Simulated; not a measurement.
# The cost of calculations on CH4NSi

CH4NSi has 7 atoms, and is taken here as neutral and with spin multiplicity 2. A run at the CCSD(T)/def2-TZVPP level (160 basis functions) took 80 s, on 2 threads of an Arm Neoverse V1. Every run below took under five minutes.

Neighbour distances: Si–C 1.78 Å, C–N 1.30 Å, Si–H 1.49 Å, N–H 1.01 to 1.02 Å. Single points, run with an electronic-structure code. Settings: def2-TZVPP (160 functions); unrestricted. Each run used 2 threads of an Arm Neoverse V1.
- PBE-D4: 3.3 s; energy −384.41754 hartree
- r²SCAN-D4: 8.0 s; energy −384.59896 hartree
- B3LYP-D4: 4.7 s; energy −384.71228 hartree
- PBE0-D4: 4.6 s; energy −384.44517 hartree
- ωB97M-V: 15 s; energy −384.60842 hartree
- CCSD(T) (7 frozen orbitals): 80 s; energy −384.02835 hartree, correlation energy −0.51742 hartree

No ratio to PBE-D4 is drawn for the higher levels, because of different settings or searches for a lower state. ⟨S²⟩ of the unrestricted determinant reaches 1.07, against 0.75 for a pure spin state. The T1 diagnostic reaches 0.046, so coupled cluster is less dependable here than usual.

The CCSD(T) run was launched with `dft run in.yaml --threads 2 --pin off --events-out ev --progress --plain --max-ram 4352MiB`.

Times are wall-clock times, each measured once on a shared host, where other jobs can slow it. The times of the program are those of a development build of December 2026. Unless noted, its times include a search for a lower state from other starts. Results belong to these settings; their convergence is not shown here.
